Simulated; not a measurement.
# What B3LYP and PBE0-DH cost for CH2ClFOSSi

CH2ClFOSSi (SMILES F[Si]1(S)OC1Cl) has 8 atoms, and is taken here as neutral and with spin multiplicity 3, which need not be its ground state. A run at the PBE0-DH/aug-cc-pVDZ level (168 basis functions) needed 56 s, on 4 threads of an Arm Neoverse V1. Every run below took under a minute.

Neighbour distances include: Si–S 2.08 Å, Si–F 1.58 Å, C–Cl 1.76 Å, Si–O 1.64 Å. Single point, run with an electronic-structure code. Settings: 6-31G* (100 functions); unrestricted. B3LYP-D3(BJ) took 6.0 s on 4 threads of an Arm Neoverse V1. Result: energy −1362.13943 hartree.

Another geometry was used too. Neighbour distances include: Si–S 1.76 Å, Si–F 1.42 Å, C–Cl 1.53 Å, Si–O 2.01 Å. The geometry need not be a minimum. Single point with forces, run with an electronic-structure code. Settings: aug-cc-pVDZ (168 functions); unrestricted; scalar-relativistic. PBE0-DH (18 frozen orbitals) took 56 s on 4 threads of an Arm Neoverse V1. Result: energy −1364.20375 hartree.

The PBE0-DH/aug-cc-pVDZ run was launched with `dft run in.yaml --threads 4 --pin off --events-out ev --progress --plain --max-ram 10444MiB`.

Each time is the wall time of a single run on a host shared with other jobs, which makes it rough. The program was a development build of December 2026, and later builds may differ in speed. Unless noted, its times include a search for a lower state from other starts. Results belong to these settings; their convergence is not shown here.
